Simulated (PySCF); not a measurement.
# CeH2OI3 at 2 levels of theory: results, times and hardware

CeH2OI3 has 7 atoms, and is taken here with a charge of −1 and with spin multiplicity 1. A run at the ωB97X level (133 basis functions) needed 23 s in PySCF, on 4 threads of an AMD EPYC (Zen 3), building on an earlier run.

Neighbour distances: Ce–I 3.22 to 3.26 Å, Ce–O 2.66 Å, O–H 0.97 Å. Single points with forces, run with PySCF 2.14.0. Settings: Ce lcecp-0-SVP with ECP48, I def2-SVP with ECP28, O def2-SVP, H def2-SVP (133 functions); density fitting; 2 f electrons in the core, outside the multiplicity; started from an earlier run. Hardware for each run: 4 threads of an AMD EPYC (Zen 3).
- BP86: 16 s; energy −996.95994 hartree, HOMO–LUMO gap 3.94 eV
- ωB97X: 23 s; energy −996.63564 hartree, HOMO–LUMO gap 8.95 eV

No ratio is drawn from the two times, because of a start from an earlier run.

The ωB97X run was launched with `OMP_NUM_THREADS=4 python run.py`.

Each time is the wall time of a single run on a host shared with other jobs, which makes it rough. The results hold for the settings shown, and need not be converged.
